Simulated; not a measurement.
How long does PBE0 take for Ge2Sb?

Ge2Sb has 3 atoms, and is taken here with a charge of +1 and with spin multiplicity 1. A run at the PBE0-D4/def2-TZVP level (146 basis functions) needed 2.5 s, on 4 threads of an Arm Neoverse V1, building on an earlier run. Every run below took under ten seconds.

Neighbour distances: Ge–Sb 2.54 to 2.55 Å, Ge–Ge 2.58 Å. Single points, computed with an electronic-structure code. Settings: def2-TZVP (146 functions); no search from other starts; core potential; started from an earlier run. Each run used 4 threads of an Arm Neoverse V1.

Method     Energy (hartree)  HOMO–LUMO gap (eV)  Wall time
PBE-D4     −4393.36455       –                   1.4 s
r²SCAN-D4  −4394.04565       0.15                3.4 s
PBE0-D4    −4393.46345       1.51                2.5 s

No ratio to PBE-D4 is drawn for r²SCAN-D4 or PBE0-D4, because of a start from an earlier run.

The PBE0-D4 run was launched with:
    dft run in.yaml --threads 4 --pin off --events-out ev --progress --plain --max-ram 3916MiB

Times are wall-clock times, each measured once on a shared host, where other jobs can slow it. The program was a development build of December 2026, and later builds may differ in speed. Results belong to these settings; their convergence is not shown here.
